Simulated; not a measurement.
The cost of calculations on Be13Gd

The system is a periodic cell of composition Be13Gd. A relaxation of cell and atoms at the r²SCAN level (28 atoms, 6×6×6 k mesh) needed 2.3 min, on 4 threads of an Intel Xeon Platinum 8488C (Sapphire Rapids).

Starting cell: 28 atoms, space group Fm-3c, edges of 7.237 Å, angles of 60°, 9.57 Å³ per atom. Relaxations of cell and atoms, computed with an electronic-structure code. Further output: populations. Settings: a 6×6×6 k mesh; spin-polarised.

Method  Basis        Relaxed volume (Å³/atom)  Gap (eV)  Net moment (μB)  Wall time  Hardware
PBE     PAW, 420 eV  9.50                      none      14.28            4.2 min    1 thread, Arm Neoverse V1
r²SCAN  PAW, 500 eV  9.52                      none      14.53            2.3 min    4 threads, Intel Xeon Platinum 8488C (Sapphire Rapids)

No cost ratio is given, since the runs differ in hardware and settings.

The r²SCAN run was launched with:
    dft run input.yaml --threads 4 --pin off --max-ram 8192MiB --backend cpu --events-out ev --progress --plain --runs-dir out

Times are wall-clock times, each measured once on a shared host, where other jobs can slow it. The times of the program are those of a development build of December 2026. With spin, its times can include a search for a lower state. Some runs may not have reached the lowest state. Results belong to these settings; their convergence is not shown here.
